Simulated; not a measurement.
# The cost of calculations on K8MgTa8O24

The system is a supercell of composition K8MgTa8O24 with a charge of +1 per cell. A run at the HSE06 level (41 atoms, 1×1×1 shifted k mesh) finished in 3.1 min, on 7 threads of an Arm Neoverse V2. Every run below took under five minutes.

Cell: 41 atoms, edges of 7.971 Å, angles of 90°, 12.35 Å³ per atom. Single point with forces, populations and analysis of states, computed with an electronic-structure code. Settings: plane waves to 420 eV with PAW; a 1×1×1 shifted k mesh; spin-polarised; symmetry off. HSE06 took 3.1 min on 7 threads of an Arm Neoverse V2. Result: gap 0.75 eV, largest force 0.207 eV/Å, net moment 1.00 μB.

At one k point in this cell, the results of HSE06 may be off.

Starting cell: 41 atoms, edges of 7.971 Å, angles of 90°, 12.35 Å³ per atom. Its atoms' positions may differ from those above. Relaxation of the atoms, computed with an electronic-structure code. Further output: populations. Settings: plane waves to 420 eV with PAW; a 1×1×1 shifted k mesh; spin-polarised; symmetry off. PBEsol took 45 s on 7 threads of an Arm Neoverse V2. Result: gap 0.17 eV, net moment 1.00 μB.

The HSE06 run was launched with `dft run in.yaml --threads 7 --pin off --max-ram 13300MiB --runs-dir r --events-out ev --progress --plain`.

Each time is the wall time of a single run on a host shared with other jobs, which makes it rough. The program was a development build of December 2026, and later builds may differ in speed. With spin, its times can include a search for a lower state. Gaps lie between the cell's highest filled and lowest empty level on the k mesh. The 1×1×1 mesh is coarse, and a denser one would cost more. The results hold for the settings shown, and need not be converged.
